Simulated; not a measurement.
# Hg4O5 at 8 levels of theory: results, times and hardware

Hg4O5 has 9 atoms, and is taken here as neutral and with spin multiplicity 1. A run at the RPA@PBE/def2-TZVP level (327 basis functions) needed 34 s, on 4 threads of an Arm Neoverse V2, building on an earlier run. Every run below took under a minute.

Neighbour distances: Hg–Hg 3.02 Å, Hg–O 2.04 to 2.08 Å, O–O 1.41 Å. No bond of normal length joins Hg3O5 and Hg, which come within 3.39 Å. Single points, run with an electronic-structure code. Settings: def2-TZVP (327 functions); no search from other starts; core potential; started from an earlier run. Each one ran with 4 threads of an Arm Neoverse V2.

| Method | Energy (hartree) | Correlation energy (hartree) | HOMO–LUMO gap (eV) | Dipole (D) | Wall time | Notes |
| --- | --- | --- | --- | --- | --- | --- |
| PBE-D4 | −989.84368 | – | 2.26 | 0.93 | 11 s | also forces |
| B97M-V | −989.87782 | – | 2.51 | – | 35 s |  |
| r²SCAN-D4 | −990.13611 | – | 2.54 | – | 17 s |  |
| PBE0-D4 | −989.60769 | – | 4.16 | – | 22 s |  |
| r²SCANh-D4 | −989.99461 | – | 3.26 | – | 25 s |  |
| ωB97X-V | −989.72870 | – | 8.21 | – | 41 s |  |
| MP2 | −987.27441 | −3.06018 | – | – | 23 s | 5 frozen orbitals |
| RPA@PBE | −988.14421 | −4.14783 | – | – | 34 s | 5 frozen orbitals |

No ratio to PBE-D4 is drawn for the higher levels, since the runs differ in settings.

The RPA@PBE run was launched with `dft run in.yaml --threads 4 --pin off --events-out ev --progress --plain --max-ram 4787MiB`.

Times are wall-clock times, each measured once on a shared host, where other jobs can slow it. The times of the program are those of a development build of December 2026. Results belong to these settings; their convergence is not shown here.
